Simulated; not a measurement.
# Timings for CdZnO2: PBEsol and r²SCAN

The system is a periodic cell of composition CdZnO2. A run at the r²SCAN level (96 atoms, 1×1×1 shifted k mesh) finished in 5.5 s, on one NVIDIA GB200 GPU and 8 threads of an Arm Neoverse V2.

Cell: 96 atoms, space group P1, edges of 10.240, 11.809 and 10.915 Å, angles of 90°, 13.75 Å³ per atom. Single point with forces, populations and analysis of states, computed with an electronic-structure code. Settings: plane waves to 500 eV with PAW; a 1×1×1 shifted k mesh; no spin polarisation; symmetry off. r²SCAN took 5.5 s on one NVIDIA GB200 GPU and 8 threads of an Arm Neoverse V2. Result: gap 1.50 eV, largest force 0.069 eV/Å.

Starting cell: 96 atoms, space group P1, edges of 10.279, 11.870 and 10.875 Å, angles of 90°, 13.82 Å³ per atom. Relaxation of the atoms and part of the cell, computed with an electronic-structure code. Further output: populations. Settings: plane waves to 420 eV with PAW; a 1×1×1 shifted k mesh; no spin polarisation; symmetry off. PBEsol took 6.8 s on one NVIDIA GB200 GPU and 8 threads of an Arm Neoverse V2. Result: relaxed volume 13.75 Å³/atom, gap 1.14 eV.

The r²SCAN run was launched with `dft run in.yaml --threads 8 --pin off --max-ram 118750MiB --runs-dir r --events-out ev --progress --plain --backend cuda --devices 0, --max-vram 170GiB`.

Times are wall-clock times, each measured once on a shared host, where other jobs can slow it. Other jobs may have used the GPU too. The program was a development build of December 2026, and later builds may differ in speed. Gaps are read on the k mesh, which can miss the band edges. The results hold for the settings shown, and need not be converged.
